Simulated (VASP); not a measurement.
# Timings for PuTe: PBE and HSE06

The system is a crystal of composition PuTe. A run at the HSE06 level (2 atoms, 6×6×6 k mesh) took 35 min in VASP, with 4 MPI ranks on an Intel Xeon Platinum 8559C (Emerald Rapids).

Cell: 2 atoms, space group Fm-3m, edges of 4.613 Å, angles of 60°, 34.70 Å³ per atom. Single points with populations, computed with VASP 6.6.1. Settings: spin-polarised.

| Method | Basis | k mesh | Gap (eV) | Pressure (GPa) | Net moment (μB) | Wall time | Hardware | Notes |
| --- | --- | --- | --- | --- | --- | --- | --- | --- |
| PBE+U | PAW (Pu, Te), 500 eV | 8×8×8 | none | −1.9 | 5.97 | 2.1 min | 1 MPI rank, AMD EPYC 7R13 (Zen 3) | U = 4 eV on Pu |
| HSE06 | PAW (Pu, Te), 450 eV | 6×6×6 | none | −2.7 | 5.97 | 35 min | 4 MPI ranks, Intel Xeon Platinum 8559C (Emerald Rapids) |  |

No cost ratio is given, since the runs differ in hardware and settings. The time of HSE06 includes a first step with PBE, which took 17 s. A busy host probably lengthened the run of PBE+U.

Each step of the HSE06 run was launched with `mpirun -np 4 vasp_std > vasp.out`.

Each time is the wall time of a single run on a shared host, where other jobs can slow it. Some runs may not have reached the lowest state. The results hold for the settings shown, and need not be converged.
